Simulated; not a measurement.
# Timings for CH8FPSi2: r²SCAN, CCSD(T) and more

CH8FPSi2 (SMILES F[SiH](P)C[SiH3]) has 13 atoms, and is taken here as neutral and with spin multiplicity 1. A run at the CCSD(T)/def2-SVP level (122 basis functions) needed 15 s, on 2 threads of an Intel Xeon at 2.7 GHz. Every run below took under a minute.

Neighbour distances include: Si–P 2.27 Å, Si–F 1.64 Å, Si–C 1.87 to 1.89 Å, P–H 1.43 Å. Single points, computed with an electronic-structure code. Hardware for each run: 2 threads of an Intel Xeon at 2.7 GHz.

| Method | Basis | Energy (hartree) | Correlation energy (hartree) | Wall time | Notes |
| --- | --- | --- | --- | --- | --- |
| MP2 | def2-TZVPP (300 functions) | −1061.57818 | −0.83440 | 14 s | 17 frozen orbitals |
| CCSD(T) | def2-SVP (122 functions) | −1060.97937 | −0.73890 | 15 s | 17 frozen orbitals |

No ratio is drawn from the two times, since the runs differ in settings.

Another geometry was used too. Neighbour distances include: Si–P 2.24 Å, Si–F 1.62 Å, Si–C 1.89 to 1.90 Å, P–H 1.38 Å. Single point, run with an electronic-structure code. Settings: def2-SVP (122 functions); no search from other starts. r²SCAN-D4 took 2.9 s on 2 threads of an Intel Xeon at 2.7 GHz. Result: energy −1062.61969 hartree.

The CCSD(T)/def2-SVP run was launched with `dft run input.yaml --threads 2 --pin off --max-ram 4350MiB --events-out events.jsonl --progress --plain --runs-dir runs`.

Each time is the wall time of a single run on a host shared with other jobs, which makes it rough. The program was a development build of December 2026, and later builds may differ in speed. Unless noted, its times include a search for a lower state from other starts. Results belong to these settings; their convergence is not shown here.
